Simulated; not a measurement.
# Ga16AlO24 at 4 levels of theory: results, times and hardware

The system is a supercell of composition Ga16AlO24. A run at the HSE06 level (41 atoms, 1×1×1 shifted k mesh) needed 1.9 min, on 8 threads of an Intel Xeon Platinum 8488C (Sapphire Rapids), building on an earlier run.

Cell: 41 atoms, edges of 5.399, 10.798 and 10.798 Å, angles of 55.9°, 9.82 Å³ per atom. Single points with forces, computed with an electronic-structure code. Settings: a 1×1×1 shifted k mesh; spin-polarised; total moment held. Each one ran with 8 threads of an Intel Xeon Platinum 8488C (Sapphire Rapids).

| Method | Basis | Gap (eV) | Largest force (eV/Å) | Net moment (μB) | Wall time | Notes |
| --- | --- | --- | --- | --- | --- | --- |
| LDA | PAW (an earlier set), 420 eV | 0.25 | 0.273 | 1.00 | 8.2 s |  |
| PBE | PAW (an earlier set), 550 eV | 0.37 | 0.021 | 1.00 | 13 s |  |
| r²SCAN | PAW (an earlier set), 500 eV | 0.61 | 0.366 | 1.00 | 17 s |  |
| HSE06 | PAW (an earlier set), 420 eV | 1.01 | 0.376 | 1.00 | 1.9 min | started from an earlier run; also populations, field gradients and analysis of states |

No ratio to PBE is drawn for r²SCAN or HSE06, since the runs differ in settings. From LDA to HSE06 the gap goes from 0.25 to 1.01 eV. At one k point in this cell, the results of HSE06 may be off.

The HSE06 run was launched with `dft run input.yaml --threads 8 --pin off --max-ram 18841MiB --backend cpu --events-out ev --progress --plain --runs-dir out`.

Times are wall-clock times, each measured once on a shared host, where other jobs can slow it. The program was a development build of December 2026, and later builds may differ in speed. With spin, its times can include a search for a lower state. Gaps lie between the cell's highest filled and lowest empty level on the k mesh. The 1×1×1 mesh is coarse, and a denser one would cost more. Results belong to these settings; their convergence is not shown here.
